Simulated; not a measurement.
# Timings for C5H5BF3N: r²SCAN, CCSD(T) and more

C5H5BF3N (SMILES NB1C=CC(C(F)(F)F)=C1) has 15 atoms, and is taken here as neutral and with spin multiplicity 1. A run at the CCSD(T)/def2-SVP level (165 basis functions) took 7.8 min, on 2 threads of an AMD EPYC (Zen 3). Every run below took under ten minutes.

Neighbour distances include: C–F 1.34 to 1.35 Å, C–C 1.35 to 1.50 Å, B–N 1.39 Å, B–C 1.59 Å. Single points, run with an electronic-structure code. Hardware for each run: 2 threads of an AMD EPYC (Zen 3).

| Method | Basis | Energy (hartree) | Correlation energy (hartree) | Wall time | Notes |
| --- | --- | --- | --- | --- | --- |
| MP2 | def2-TZVPP (380 functions) | −571.78538 | −1.81997 | 96 s | 10 frozen orbitals |
| CCSD(T) | def2-SVP (165 functions) | −570.82551 | −1.53485 | 7.8 min | 10 frozen orbitals |

No ratio is drawn from the two times, since the runs differ in settings.

Another geometry was used too. Neighbour distances include: C–F 1.34 to 1.35 Å, C–C 1.34 to 1.49 Å, B–N 1.37 Å, B–C 1.58 to 1.59 Å. Single point, computed with an electronic-structure code. Settings: def2-SVP (165 functions); no search from other starts. r²SCAN-D4 took 11 s on 2 threads of an AMD EPYC (Zen 3). Result: energy −571.98510 hartree, HOMO–LUMO gap 2.81 eV.

The CCSD(T)/def2-SVP run was launched with `dft run input.yaml --threads 2 --pin off --max-ram 5220MiB --events-out events.jsonl --progress --plain --runs-dir runs`.

Each time is the wall time of a single run on a host shared with other jobs, which makes it rough. The program was a development build of December 2026, and later builds may differ in speed. Unless noted, its times include a search for a lower state from other starts. The results hold for the settings shown, and need not be converged.
